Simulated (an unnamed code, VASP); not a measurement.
# How long does HSE06 take for MoS2?

The system is a crystal of composition MoS2. A run at the HSE06 level (3 atoms, 4×4×4 k mesh) took 5.4 min in VASP, with 1 MPI rank on an Intel Xeon 6975P-C (Granite Rapids).

Cell: 3 atoms, space group Fm-3m, edges of 4.147 Å, angles of 60°, 16.81 Å³ per atom. Single points, run with VASP 6.6.1. Settings: plane waves to 520 eV with PAW (Mo_sv, S); no spin polarisation. Hardware for each run: 1 MPI rank on an Intel Xeon 6975P-C (Granite Rapids).

| Method | k mesh | Gap (eV) | Pressure (GPa) | Wall time | Notes |
| --- | --- | --- | --- | --- | --- |
| PBE | 6×6×6 | none | 0.8 | 8.6 s |  |
| r²SCAN | 6×6×6 | none | 0.4 | 50 s | also fields on a grid |
| HSE06 | 4×4×4 | none | −4.8 | 5.4 min | also fields on a grid |

No ratio to PBE is drawn for r²SCAN or HSE06, since the runs differ in settings. The times of r²SCAN and HSE06 include a first step with PBE, which took 11 s and 4.6 s.

The cell is the same as above. Single points with forces and stress, run with the unnamed code. Settings: no spin polarisation.

| Method | Basis | k mesh | Gap (eV) | Pressure (GPa) | Notes |
| --- | --- | --- | --- | --- | --- |
| PBE | PAW, 420 eV | 6×6×6 | none | 0.8 | also fields on a grid |
| r²SCAN | PAW, 500 eV | 8×8×8 | none | 0.0 | also bands on a path and fields on a grid |
| HSE06 | PAW, 420 eV | 6×6×6 | none | −3.7 |  |

No ratio to PBE is drawn for r²SCAN or HSE06, since the runs differ in hardware and settings.

Starting cell: 3 atoms, space group Fm-3m, edges of 4.103 Å, angles of 60°, 16.28 Å³ per atom. Relaxation of cell and atoms, computed with VASP 6.6.1. Settings: plane waves to 600 eV with PAW (Mo_sv, S); an 8×8×8 k mesh; no spin polarisation. r²SCAN+rVV10 took 8.6 min with 1 MPI rank on an Intel Xeon 6975P-C (Granite Rapids). Result: relaxed volume 16.70 Å³/atom, no gap.

The time of r²SCAN+rVV10 includes a first step with PBE, which took 26 s.

Each step of the HSE06 (VASP) run was launched with `mpirun -np 1 vasp_std > vasp.out`.

Times are wall-clock times, each measured once on a shared host, where other jobs can slow it. The unnamed code was a development build of December 2026. The 4×4×4 mesh is coarse, and a denser one would cost more. The results hold for the settings shown, and need not be converged.
